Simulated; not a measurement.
# Timings for C3H11NSi2: r²SCAN, CCSD(T) and more

C3H11NSi2 (SMILES C=CN([SiH3])[SiH2]C) has 17 atoms, and is taken here as neutral and with spin multiplicity 1. A run at the CCSD(T)/def2-SVP level (147 basis functions) needed 70 s, on 2 threads of an Intel Xeon at 2.5 GHz (Skylake/Cascade Lake).

Neighbour distances include: Si–N 1.78 Å, Si–C 1.88 Å, C–N 1.41 Å, C–C 1.35 Å. Single points, computed with an electronic-structure code. Each run used 2 threads of an Intel Xeon at 2.5 GHz (Skylake/Cascade Lake).

| Method | Basis | Energy (hartree) | Correlation energy (hartree) | Wall time | Notes |
| --- | --- | --- | --- | --- | --- |
| MP2 | def2-TZVPP (362 functions) | −753.40709 | −0.96938 | 47 s | 14 frozen orbitals |
| CCSD(T) | def2-SVP (147 functions) | −752.92927 | −0.89344 | 70 s | 14 frozen orbitals |

No cost ratio is given, since the runs differ in settings.

Another geometry was used too. Neighbour distances include: Si–N 1.75 Å, Si–C 1.90 Å, C–N 1.38 Å, C–C 1.33 Å. Single point, computed with an electronic-structure code. Settings: def2-SVP (147 functions); no search from other starts. r²SCAN-D4 took 6.0 s on 2 threads of an Intel Xeon at 2.5 GHz (Skylake/Cascade Lake). Result: energy −754.21947 hartree, HOMO–LUMO gap 5.37 eV.

The CCSD(T)/def2-SVP run was launched with `dft run input.yaml --threads 2 --pin off --max-ram 5220MiB --events-out events.jsonl --progress --plain --runs-dir runs`.

Times are wall-clock times, each measured once on a shared host, where other jobs can slow it. The times of the program are those of a development build of December 2026. Unless noted, its times include a search for a lower state from other starts. The results hold for the settings shown, and need not be converged.
